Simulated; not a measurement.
# SiHOClF at 6 levels of theory: results, times and hardware

SiHOClF has 5 atoms, and is taken here with a charge of −1 and with spin multiplicity 1. A run at the CCSD(T)/def2-TZVPPD level (196 basis functions) finished in 89 s, on 2 threads of an Arm Neoverse V2.

Neighbour distances: Si–Cl 2.15 Å, Si–F 1.63 Å, Si–O 1.54 Å, Si–H 1.50 Å. Single points, run with an electronic-structure code. Settings: def2-TZVPPD (196 functions). Each one ran with 2 threads of an Arm Neoverse V2.

| Method | Energy (hartree) | Correlation energy (hartree) | HOMO–LUMO gap (eV) | Wall time | Notes |
| --- | --- | --- | --- | --- | --- |
| PBE-D4 | −925.19142 | – | – | 2.6 s |  |
| r²SCAN-D4 | −925.56635 | – | – | 5.5 s |  |
| B3LYP-D4 | −925.74115 | – | – | 4.4 s |  |
| PBE0-D4 | −925.24866 | – | 6.24 | 3.7 s |  |
| ωB97M-V | −925.61535 | – | – | 11 s |  |
| CCSD(T) | −924.49396 | −0.86617 | – | 89 s | 12 frozen orbitals |

With matching settings and hardware, r²SCAN-D4 took about 2.2 times as long as PBE-D4, ωB97M-V about 4.3 times and CCSD(T) about 35 times.

The CCSD(T) run was launched with `dft run in.yaml --threads 2 --pin off --events-out ev --progress --plain --max-ram 4352MiB`.

Times are wall-clock times, each measured once on a host shared with other jobs, which makes it rough. The program was a development build of December 2026, and later builds may differ in speed. Unless noted, its times include a search for a lower state from other starts. The results hold for the settings shown, and need not be converged.
